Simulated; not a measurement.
# Timings for C3H6BeLi: HF and r²SCAN

C3H6BeLi has 11 atoms, and is taken here as neutral and with spin multiplicity 2. A run at the r²SCAN-D4/def2-SVP level (90 basis functions) finished in 3.6 s, on 2 threads of an Arm Neoverse V1. Every run below took under ten seconds.

Neighbour distances include: C–C 1.34 to 1.50 Å, Be–C 1.76 Å, Li–C 2.27 Å, Li–Be 2.21 Å. Single points, computed with an electronic-structure code. Settings: unrestricted. Hardware for each run: 2 threads of an Arm Neoverse V1.
- r²SCAN-D4 (def2-SVP, 90 functions; no search from other starts): 3.6 s; energy −139.92765 hartree
- HF (STO-3G, 31 functions): 0.24 s; energy −137.42315 hartree

No cost ratio is given, since the runs differ in settings.

The r²SCAN-D4/def2-SVP run was launched with `dft run input.yaml --threads 2 --pin off --max-ram 4350MiB --events-out events.jsonl --progress --plain --runs-dir runs`.

Each time is the wall time of a single run on a host shared with other jobs, which makes it rough. The program was a development build of December 2026, and later builds may differ in speed. Unless noted, its times include a search for a lower state from other starts. The results hold for the settings shown, and need not be converged.
